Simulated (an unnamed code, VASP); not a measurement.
# The cost of calculations on NaY

The system is a crystal of composition NaY. A run at the r²SCAN level (2 atoms, 7×7×7 k mesh) needed 1.4 s in the unnamed code, on 2 threads of an AMD EPYC 9R45 (Zen 5).

Cell: 2 atoms, space group Pm-3m, edges of 4.012 Å, angles of 90°, 32.29 Å³ per atom. Single points with forces, stress and bands on a path, computed with the unnamed code. Settings: a 7×7×7 k mesh; no spin polarisation. Each run used 2 threads of an AMD EPYC 9R45 (Zen 5).
- PBE (plane waves to 420 eV with PAW): 0.63 s; no gap, pressure 0.0 GPa
- PBEsol (plane waves to 420 eV with PAW): 0.64 s; no gap, pressure −0.9 GPa
- r²SCAN (plane waves to 500 eV with PAW): 1.4 s; no gap, pressure 0.3 GPa

No ratio to PBE is drawn for r²SCAN, since the runs differ in settings.

Starting cell: 2 atoms, space group Pm-3m, edges of 3.714 Å, angles of 90°, 25.61 Å³ per atom. Relaxation of cell and atoms, run with VASP 6.6.1. Settings: plane waves to 550 eV with PAW (Na_pv, Y_sv); a 6×6×6 k mesh; no spin polarisation. r²SCAN result: relaxed volume 32.57 Å³/atom, no gap.

The r²SCAN (unnamed code) run was launched with `dft run input.yaml --threads 2 --pin off --max-ram 5632MiB --backend cpu --events-out ev --progress --plain --runs-dir out`.

Times are wall-clock times, each measured once on a host shared with other jobs, which makes it rough. The times of the unnamed code are those of a development build of December 2026. Results belong to these settings; their convergence is not shown here.
